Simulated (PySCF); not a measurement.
C5H13N at 2 levels of theory: results, times and hardware

C5H13N (SMILES CCNC(C)C) has 19 atoms, and is taken here as neutral and with spin multiplicity 1. An NMR calculation at the PBE0/pcSseg-1 level (167 basis functions) took 19 s in PySCF, on 1 thread of an Arm Neoverse V1. Every run below took under a minute.

Neighbour distances: C–N 1.45 Å, C–C 1.52 to 1.54 Å, N–H 1.02 Å, C–H 1.09 to 1.10 Å. NMR calculations with field gradients, run with PySCF 2.14.0 (with in-house routines). Settings: pcSseg-1 (167 functions); density fitting.

Method  Mean C shielding (ppm)  Mean H shielding (ppm)  HOMO–LUMO gap (eV)  Wall time  Hardware
B97-D   146.6                   30.42                   5.58                51 s       1 thread, Intel Xeon Platinum 8488C (Sapphire Rapids)
PBE0    153.1                   30.36                   7.68                19 s       1 thread, Arm Neoverse V1

No cost ratio is given, since the runs differ in hardware and settings.

Times are wall-clock times, each measured once on a host shared with other jobs, which makes it rough. Results belong to these settings; their convergence is not shown here.
